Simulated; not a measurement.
# CaCdO2 at 3 levels of theory: results, times and hardware

The system is a periodic cell of composition CaCdO2. A run at the HSE06 level (4 atoms, 6×6×4 k mesh) finished in 56 s, on 4 threads of an Arm Neoverse V1. Every run below took under a minute.

Cell: 4 atoms, edges of 3.900, 3.921 and 4.722 Å, angles of 90°, 90° and 119.8°, 15.66 Å³ per atom. Single points with forces, stress and bands on a path, computed with an electronic-structure code. Settings: no spin polarisation. Each one ran with 4 threads of an Arm Neoverse V1.

| Method | Basis | k mesh | Gap (eV) | Pressure (GPa) | Wall time | Notes |
| --- | --- | --- | --- | --- | --- | --- |
| PBE | PAW, 420 eV | 12×12×6 | 0.48 | 3.7 | 8.1 s |  |
| r²SCAN | PAW, 500 eV | 12×12×6 | 0.87 | 0.7 | 21 s | also fields on a grid |
| HSE06 | PAW, 420 eV | 6×6×4 | 1.74 | 0.8 | 56 s |  |

No ratio to PBE is drawn for r²SCAN or HSE06, since the runs differ in settings.

The HSE06 run was launched with `dft run input.yaml --threads 4 --pin off --max-ram 3686MiB --backend cpu --events-out ev --progress --plain --runs-dir out`.

Each time is the wall time of a single run on a shared host, where other jobs can slow it. The program was a development build of December 2026, and later builds may differ in speed. Gaps are read on the k mesh, which can miss the band edges. The results hold for the settings shown, and need not be converged.
